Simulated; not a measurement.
# C2H5BGe at 11 levels of theory: results, times and hardware

C2H5BGe (SMILES [BH]1C=[CH][GeH2]1) has 9 atoms, and is taken here as neutral and with spin multiplicity 1. A run at the CCSD(T)/def2-TZVPP level (211 basis functions) took 91 s, on 2 threads of an AMD EPYC 7B13 (Zen 3). Every run below took under five minutes.

Neighbour distances include: Ge–C 1.98 Å, B–Ge 2.07 Å, C–C 1.36 Å, B–C 1.52 Å. Single points, run with an electronic-structure code. Each one ran with 2 threads of an AMD EPYC 7B13 (Zen 3).

| Method | Basis | Energy (hartree) | Correlation energy (hartree) | HOMO–LUMO gap (eV) | Dipole (D) | Wall time | Notes |
| --- | --- | --- | --- | --- | --- | --- | --- |
| BLYP-D4 | def2-TZVPP (211 functions) | −2181.04814 | – | 3.65 | – | 2.4 s |  |
| revPBE-D4 | def2-TZVPP (211 functions) | −2180.86470 | – | 3.64 | – | 2.1 s |  |
| B97M-V | def2-TZVPP (211 functions) | −2180.66276 | – | 4.20 | – | 9.0 s |  |
| r²SCAN-D4 | def2-TZVPP (211 functions) | −2180.95731 | – | 4.11 | 1.00 | 5.5 s | also forces |
| HSE06-D4 | def2-TZVPP (211 functions) | −2180.63537 | – | 4.95 | – | 3.8 s |  |
| LC-ωPBE | def2-TZVPP (211 functions) | −2180.67684 | – | 10.66 | – | 3.2 s |  |
| PBE0-D4 | def2-TZVPP (211 functions) | −2180.64198 | – | 5.73 | – | 3.3 s |  |
| B2PLYP | def2-TZVPP (211 functions) | −2180.56349 | – | – | – | 6.0 s | 12 frozen orbitals |
| MP2 | def2-QZVPP (410 functions) | −2179.66452 | −0.95753 | – | – | 23 s | 12 frozen orbitals |
| RPA@PBE | def2-TZVPP (211 functions) | −2179.71240 | −1.10708 | – | – | 4.9 s | 12 frozen orbitals |
| CCSD(T) | def2-TZVPP (211 functions) | −2179.39084 | −0.72992 | – | – | 91 s | 12 frozen orbitals |

With matching settings and hardware, B2PLYP/def2-TZVPP took about 2.5 times as long as BLYP-D4/def2-TZVPP, RPA@PBE/def2-TZVPP about 2.0 times and CCSD(T)/def2-TZVPP about 38 times. No ratio to BLYP-D4/def2-TZVPP is drawn for r²SCAN-D4/def2-TZVPP or MP2/def2-QZVPP, since the runs differ in settings.

The CCSD(T)/def2-TZVPP run was launched with `dft run in.yaml --threads 2 --pin off --events-out ev --progress --plain --max-ram 4352MiB`.

Times are wall-clock times, each measured once on a host shared with other jobs, which makes it rough. The times of the program are those of a development build of December 2026. Unless noted, its times include a search for a lower state from other starts. Results belong to these settings; their convergence is not shown here.
